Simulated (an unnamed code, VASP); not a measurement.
# How long does r²SCAN take for GeF?

The system is a crystal of composition GeF. A relaxation of cell and atoms at the r²SCAN level (2 atoms, 6×6×6 k mesh) finished in 2.0 min in VASP, with 1 MPI rank on an AMD EPYC (Zen 5).

Starting cell: 2 atoms, space group Fm-3m, edges of 3.527 Å, angles of 60°, 15.51 Å³ per atom. Relaxation of cell and atoms, run with VASP 6.6.1. Settings: plane waves to 660 eV with PAW (F, Ge_d); a 6×6×6 k mesh; no spin polarisation. r²SCAN took 2.0 min with 1 MPI rank on an AMD EPYC (Zen 5). Result: relaxed volume 16.38 Å³/atom, no gap.

The time of r²SCAN includes a first relaxation with PBE, which took 32 s.

Starting cell: 2 atoms, space group Fm-3m, edges of 3.292 Å, angles of 60°, 12.62 Å³ per atom. Relaxation of cell and atoms, run with the unnamed code. Settings: plane waves to 420 eV with PAW; a 7×7×7 k mesh; no spin polarisation; PBE. Result: relaxed volume 16.81 Å³/atom, no gap.

Each step of the r²SCAN run was launched with `mpirun -np 1 vasp_std > vasp.out`.

Times are wall-clock times, each measured once on a host shared with other jobs, which makes it rough. The results hold for the settings shown, and need not be converged.
